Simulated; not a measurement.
# C3H5GeNS: results and run times by method

C3H5GeNS (SMILES [GeH3][c]1nccs1) has 11 atoms, and is taken here as neutral and with spin multiplicity 1. A run at the CCSD(T)/def2-SVP level (131 basis functions) took 75 s, on 2 threads of an AMD EPYC (Zen 3). Every run below took under five minutes.

Neighbour distances include: Ge–C 1.95 Å, C–S 1.71 to 1.74 Å, C–N 1.30 to 1.36 Å, C–C 1.37 Å. Single points, run with an electronic-structure code. Hardware for each run: 2 threads of an AMD EPYC (Zen 3).
- MP2 (def2-TZVPP, 284 functions; 18 frozen orbitals): 35 s; energy −2645.01891 hartree, correlation energy −1.11096 hartree
- CCSD(T) (def2-SVP, 131 functions; 18 frozen orbitals): 75 s; energy −2644.30183 hartree, correlation energy −0.99150 hartree

No cost ratio is given, since the runs differ in settings.

Another geometry was used too. Neighbour distances include: Ge–C 1.93 Å, C–S 1.72 to 1.75 Å, C–N 1.29 to 1.35 Å, C–C 1.36 Å. Single point, run with an electronic-structure code. Settings: def2-SVP (131 functions); no search from other starts. r²SCAN-D4 took 6.3 s on 2 threads of an AMD EPYC (Zen 3). Result: energy −2646.61154 hartree, HOMO–LUMO gap 4.75 eV.

The CCSD(T)/def2-SVP run was launched with `dft run input.yaml --threads 2 --pin off --max-ram 5220MiB --events-out events.jsonl --progress --plain --runs-dir runs`.

Times are wall-clock times, each measured once on a shared host, where other jobs can slow it. The times of the program are those of a development build of December 2026. Unless noted, its times include a search for a lower state from other starts. Results belong to these settings; their convergence is not shown here.
